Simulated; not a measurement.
# CH6OSi2 at 2 levels of theory: results, times and hardware

CH6OSi2 (SMILES C=[SiH]O[SiH3]) has 10 atoms, and is taken here as neutral and with spin multiplicity 1. A run at the r²SCAN-D4/def2-SVP level (94 basis functions) needed 1.4 s, on 2 threads of an Intel Xeon Platinum 8259CL (Cascade Lake). Every run below took under ten seconds.

Neighbour distances: Si–O 1.62 to 1.63 Å, Si–C 1.75 Å, Si–H 1.45 to 1.46 Å, C–H 1.07 to 1.08 Å. Single points, run with an electronic-structure code. Each one ran with 2 threads of an Intel Xeon Platinum 8259CL (Cascade Lake).

| Method | Basis | Energy (hartree) | Wall time | Notes |
| --- | --- | --- | --- | --- |
| r²SCAN-D4 | def2-SVP (94 functions) | −695.53980 | 1.4 s | no search from other starts |
| HF | STO-3G (34 functions) | −685.86791 | 0.20 s |  |

No ratio is drawn from the two times, since the runs differ in settings.

The r²SCAN-D4/def2-SVP run was launched with `dft run input.yaml --threads 2 --pin off --max-ram 4350MiB --events-out events.jsonl --progress --plain --runs-dir runs`.

Times are wall-clock times, each measured once on a host shared with other jobs, which makes it rough. The program was a development build of December 2026, and later builds may differ in speed. Unless noted, its times include a search for a lower state from other starts. The results hold for the settings shown, and need not be converged.
